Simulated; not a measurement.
# C3HS: results and run times by method

C3HS (SMILES C#CC#[S+]) has 5 atoms, and is taken here with a charge of +1 and with spin multiplicity 1. A geometry optimisation at the MP2/def2-TZVPP level (149 basis functions) took 26 s, on 2 threads of an Intel Xeon Platinum 8259CL (Cascade Lake). Every run below took under five minutes.

Neighbour distances at the start: C–S 1.52 Å, C–C 1.24 to 1.34 Å, C–H 1.09 Å. Geometry optimisations, run with an electronic-structure code.

| Method | Basis | Energy (hartree) | Wall time | Hardware | Notes |
| --- | --- | --- | --- | --- | --- |
| PBE-D4 | def2-SVP (65 functions) | −512.19268 | 1.1 s | 2 threads, Intel Xeon 6975P-C (Granite Rapids) |  |
| r²SCAN-D4 | def2-TZVPP (149 functions) | −512.66936 | 10 s | 4 threads, Arm Neoverse V1 |  |
| HF | 6-31G* (66 functions) | −511.31173 | 2.1 s | 2 threads, Intel Xeon 6975P-C (Granite Rapids) |  |
| B3LYP-D4 | def2-TZVPP (149 functions) | −512.78790 | 7.5 s | 4 threads, Arm Neoverse V1 |  |
| PBE0-D4 | def2-TZVPP (149 functions) | −512.47802 | 13 s | 2 threads, Intel Xeon Platinum 8259CL (Cascade Lake) |  |
| B2PLYP | def2-TZVPP (149 functions) | −512.54693 | 13 s | 4 threads, Intel Xeon 6975P-C (Granite Rapids) | 8 frozen orbitals |

No ratio to PBE-D4/def2-SVP is drawn for the higher levels, since the runs differ in hardware and settings.

Neighbour distances at the start: C–S 1.49 Å, C–C 1.21 to 1.33 Å, C–H 1.07 Å. Geometry optimisations, run with an electronic-structure code.

| Method | Basis | Energy (hartree) | Correlation energy (hartree) | Wall time | Hardware | Notes |
| --- | --- | --- | --- | --- | --- | --- |
| MP2 | def2-TZVPP (149 functions) | −511.98781 | −0.60891 | 26 s | 2 threads, Intel Xeon Platinum 8259CL (Cascade Lake) | 8 frozen orbitals |
| CCSD(T) | cc-pV(T+d)Z | −512.04058 | −0.65686 | 4.4 min | 4 threads, Intel Xeon Platinum 8488C (Sapphire Rapids) | 8 frozen orbitals |

No ratio is drawn from the two times, since the runs differ in hardware and settings.

The MP2/def2-TZVPP run was launched with `dft run input.yaml --threads 2 --pin off --max-ram 5120MiB --backend cpu --events-out ev --progress --plain --runs-dir out`.

Each time is the wall time of a single run on a shared host, where other jobs can slow it. The program was a development build of December 2026, and later builds may differ in speed. Unless noted, its times include a search for a lower state from other starts. The results hold for the settings shown, and need not be converged.
